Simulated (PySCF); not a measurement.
# What PBE and PBE0 cost for C2HN2

C2HN2 (SMILES N#CC#[NH+]) has 5 atoms, and is taken here with a charge of +1 and with spin multiplicity 1. A run at the PBE0-D3(BJ)/aug-cc-pVTZ level (207 basis functions) needed 3.9 s in PySCF, on 1 thread of an Arm Neoverse V1. Every run below took under ten seconds.

Neighbour distances: C–N 1.15 to 1.16 Å, C–C 1.37 Å, N–H 1.02 Å. Single points, computed with PySCF 2.14.0 (with in-house routines). Settings: density fitting. Each one ran with 1 thread of an Arm Neoverse V1.

| Method | Basis | Energy (hartree) | HOMO–LUMO gap (eV) | Wall time |
| --- | --- | --- | --- | --- |
| LDA | def2-TZVP (130 functions) | −184.41066 | 4.95 | 3.8 s |
| PBE-D3(BJ) | def2-TZVP (130 functions) | −185.77816 | 5.17 | 4.5 s |
| r²SCAN-D3(BJ) | def2-TZVP (130 functions) | −185.88231 | 5.65 | 5.9 s |
| HF | def2-TZVP (130 functions) | −184.91290 | 14.50 | 0.62 s |
| B3LYP-D3(BJ) | def2-TZVP (130 functions) | −185.99340 | 7.03 | 1.9 s |
| HSE06 | def2-TZVP (130 functions) | −185.78141 | 6.73 | 5.3 s |
| PBE0-D3(BJ) | def2-TZVP (130 functions) | −185.76566 | 7.52 | 1.7 s |
| PBE0-D3(BJ) | aug-cc-pVTZ (207 functions) | −185.76138 | 7.51 | 3.9 s |

With matching settings and hardware, HSE06/def2-TZVP took about 1.2 times as long as PBE-D3(BJ)/def2-TZVP. No ratio to PBE-D3(BJ)/def2-TZVP is drawn for the other higher levels, because of different settings or a very short run.

Each time is the wall time of a single run on a shared host, where other jobs can slow it. Results belong to these settings; their convergence is not shown here.
